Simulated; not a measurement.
C4H6F2O3 at 2 levels of theory: results, times and hardware

C4H6F2O3 (SMILES FC1COCOC(F)O1) has 15 atoms, and is taken here as neutral and with spin multiplicity 1. A run at the r²SCAN-D4/def2-SVP level (156 basis functions) took 1.9 s, on 4 threads of an Arm Neoverse V2.

Neighbour distances: C–F 1.36 to 1.38 Å, C–O 1.36 to 1.41 Å, C–C 1.56 Å, C–H 1.09 to 1.10 Å. Single points, computed with an electronic-structure code. Hardware for each run: 4 threads of an Arm Neoverse V2.

Method     Basis                     Energy (hartree)  Wall time  Notes
r²SCAN-D4  def2-SVP (156 functions)  −580.64902        1.9 s      no search from other starts
HF         STO-3G (51 functions)     −570.73848        0.22 s

No ratio is drawn from the two times, since the runs differ in settings.

The r²SCAN-D4/def2-SVP run was launched with:
    dft run input.yaml --threads 4 --pin off --max-ram 7830MiB --events-out events.jsonl --progress --plain --runs-dir runs

Each time is the wall time of a single run on a shared host, where other jobs can slow it. The program was a development build of December 2026, and later builds may differ in speed. Unless noted, its times include a search for a lower state from other starts. The results hold for the settings shown, and need not be converged.
